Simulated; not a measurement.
# Timings for Nb2O: PBE, CCSD(T) and more

Nb2O has 3 atoms, and is taken here as neutral and with spin multiplicity 3, which need not be its ground state. A run at the CCSD(T)/def2-TZVPP level (143 basis functions) took 50 s, on 4 threads of an Arm Neoverse V1, building on an earlier run.

Neighbour distances: Nb–Nb 2.23 Å, Nb–O 1.93 Å. Single points, computed with an electronic-structure code. Settings: unrestricted; no search from other starts; core potential; started from an earlier run. Hardware for each run: 4 threads of an Arm Neoverse V1.

| Method | Basis | Energy (hartree) | Correlation energy (hartree) | Wall time | Notes |
| --- | --- | --- | --- | --- | --- |
| PBE-D4 | def2-TZVP (111 functions) | −189.11992 | – | 2.0 s |  |
| r²SCAN-D4 | def2-TZVP (111 functions) | −189.15347 | – | 10 s |  |
| HF | def2-TZVP (111 functions) | −187.53495 | – | 1.6 s |  |
| BHLYP-D4 | def2-TZVP (111 functions) | −188.84907 | – | 13 s |  |
| r²SCAN0-D4 | def2-TZVP (111 functions) | −189.02926 | – | 12 s |  |
| ωB97X-V | def2-TZVP (111 functions) | −188.97431 | – | 23 s |  |
| B2PLYP | def2-TZVP (111 functions) | −188.88521 | – | 6.5 s | 1 frozen orbital |
| MP2 | def2-TZVP (111 functions) | −188.44112 | −0.90616 | 1.3 s | 1 frozen orbital |
| RPA@PBE | def2-TZVP (111 functions) | −188.85750 | −1.42342 | 2.8 s | 1 frozen orbital |
| CCSD(T) | def2-TZVPP (143 functions) | −188.67392 | −1.13021 | 50 s | 1 frozen orbital |

No ratio to PBE-D4/def2-TZVP is drawn for the higher levels, because of different settings or a start from an earlier run. ⟨S²⟩ of the unrestricted determinant reaches 3.58, against 2.00 for a pure spin state. The T1 diagnostic reaches 0.099, so coupled cluster is less dependable here than usual.

The CCSD(T)/def2-TZVPP run was launched with `dft run in.yaml --threads 4 --pin off --events-out ev --progress --plain --max-ram 3916MiB`.

Each time is the wall time of a single run on a shared host, where other jobs can slow it. The program was a development build of December 2026, and later builds may differ in speed. The results hold for the settings shown, and need not be converged.
